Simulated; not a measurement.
# C2H9BGe at 8 levels of theory: results, times and hardware

C2H9BGe (SMILES C[BH][GeH2][CH3]) has 13 atoms, and is taken here as neutral and with spin multiplicity 1. A run at the CCSD(T)/def2-TZVPP level (267 basis functions) finished in 4.6 min, on 4 threads of an Arm Neoverse V1. Every run below took under five minutes.

Neighbour distances include: Ge–C 1.96 Å, B–Ge 2.07 Å, B–C 1.55 Å, Ge–H 1.55 Å. Single points, computed with an electronic-structure code. Hardware for each run: 4 threads of an Arm Neoverse V1.

| Method | Basis | Energy (hartree) | Correlation energy (hartree) | HOMO–LUMO gap (eV) | Dipole (D) | Wall time | Notes |
| --- | --- | --- | --- | --- | --- | --- | --- |
| PBE-D4 | def2-TZVPP (267 functions) | −2183.01984 | – | 3.72 | 0.86 | 2.9 s | also forces |
| r²SCAN-D4 | def2-TZVPP (267 functions) | −2183.42048 | – | 4.30 | 0.89 | 6.0 s | also forces |
| PBE0-D4 | def2-TZVPP (267 functions) | −2183.10324 | – | 5.86 | – | 3.6 s |  |
| ωB97M-V | def2-TZVPP (267 functions) | −2183.30321 | – | 9.93 | 0.92 | 14 s | also forces |
| ωB97X-V | def2-TZVPP (267 functions) | −2183.28306 | – | 10.35 | – | 9.5 s |  |
| B2PLYP | def2-TZVPP (267 functions) | −2183.01919 | – | – | – | 6.5 s | 12 frozen orbitals |
| MP2 | def2-QZVPP (530 functions) | −2182.11221 | −1.01635 | – | – | 35 s | 12 frozen orbitals |
| CCSD(T) | def2-TZVPP (267 functions) | −2181.85172 | −0.80266 | – | – | 4.6 min | 12 frozen orbitals |

On like hardware and at like settings, r²SCAN-D4/def2-TZVPP took about 2.1 times as long as PBE-D4/def2-TZVPP, and ωB97M-V/def2-TZVPP about 4.8 times. No ratio to PBE-D4/def2-TZVPP is drawn for the other higher levels, since the runs differ in settings.

The CCSD(T)/def2-TZVPP run was launched with `dft run in.yaml --threads 4 --pin off --events-out ev --progress --plain --max-ram 10444MiB`.

Times are wall-clock times, each measured once on a host shared with other jobs, which makes it rough. The times of the program are those of a development build of December 2026. Unless noted, its times include a search for a lower state from other starts. Results belong to these settings; their convergence is not shown here.
